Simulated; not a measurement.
# AgBiSCl2: results and run times by method

The system is a crystal of composition AgBiSCl2. A run at the PBE0 level (10 atoms, 4×4×2 k mesh) finished in 2.7 min, on 4 threads of an Intel Xeon Platinum 8488C (Sapphire Rapids). Every run below took under five minutes.

Starting cell: 10 atoms, space group Cmcm, edges of 7.382, 7.382 and 8.690 Å, angles of 90°, 90° and 147.9°, 25.14 Å³ per atom. Relaxations of cell and atoms, run with an electronic-structure code. Settings: an 8×8×4 k mesh; no spin polarisation. Each one ran with 4 threads of an AMD EPYC 9B14 (Zen 4).

| Method | Basis | Relaxed volume (Å³/atom) | Gap (eV) | Wall time |
| --- | --- | --- | --- | --- |
| PBE-D3(BJ) | PAW, 420 eV | 23.69 | 1.12 | 65 s |
| PBEsol | PAW, 420 eV | 23.28 | 1.04 | 66 s |
| r²SCAN | PAW, 500 eV | 24.34 | 1.32 | 2.0 min |

No ratio to PBE-D3(BJ) is drawn for r²SCAN, since the runs differ in settings.

Another cell: 10 atoms, space group Cmcm, edges of 7.208, 7.208 and 8.742 Å, angles of 90°, 90° and 147.6°, 24.34 Å³ per atom. Single point with forces, stress, DOS, Bader charges, populations and fields on a grid, run with an electronic-structure code. Settings: plane waves to 420 eV with PAW (an earlier set); a 4×4×2 k mesh; no spin polarisation. PBE0 took 2.7 min on 4 threads of an Intel Xeon Platinum 8488C (Sapphire Rapids). Result: gap 2.65 eV, pressure 0.0 GPa, largest force 0.280 eV/Å.

The PBE0 run was launched with `dft run input.yaml --threads 4 --pin off --max-ram 10240MiB --backend cpu --events-out ev --progress --plain --runs-dir out`.

Times are wall-clock times, each measured once on a host shared with other jobs, which makes it rough. The times of the program are those of a development build of December 2026. Gaps are read on the k mesh, which can miss the band edges. Results belong to these settings; their convergence is not shown here.
